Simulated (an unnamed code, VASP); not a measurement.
# Ru8Ga6Al8Sb6: results and run times by method

The system is an interface cell of composition Ru8Ga6Al8Sb6. A relaxation of the atoms at the r²SCAN+rVV10 level (28 atoms, 10×8×1 k mesh) finished in 96 s in the unnamed code, on one NVIDIA H100 GPU and 2 threads of an AMD EPYC 7R13 (Zen 3).

Starting cell: 28 atoms, edges of 4.317, 6.106 and 31.035 Å, angles of 90°. Relaxation of the atoms, run with the unnamed code. Settings: plane waves to 500 eV with PAW (an earlier set); a 10×8×1 k mesh; no spin polarisation. r²SCAN+rVV10 took 96 s on one NVIDIA H100 GPU and 2 threads of an AMD EPYC 7R13 (Zen 3). Result: no gap.

Another structure of this composition: 28 atoms, edges of 4.394, 6.214 and 31.283 Å, angles of 90°. Single point with forces and stress, computed with VASP 6.6.1. Settings: plane waves to 400 eV with PAW (Al, Ga_d, Ru_pv, Sb); an 8×6×1 k mesh; no spin polarisation; PBE. Result: no gap, largest force 0.026 eV/Å.

Each time is the wall time of a single run on a shared host, where other jobs can slow it. Other jobs may have used the GPU too. The unnamed code was a development build of December 2026, and later builds may differ in speed. The results hold for the settings shown, and need not be converged.
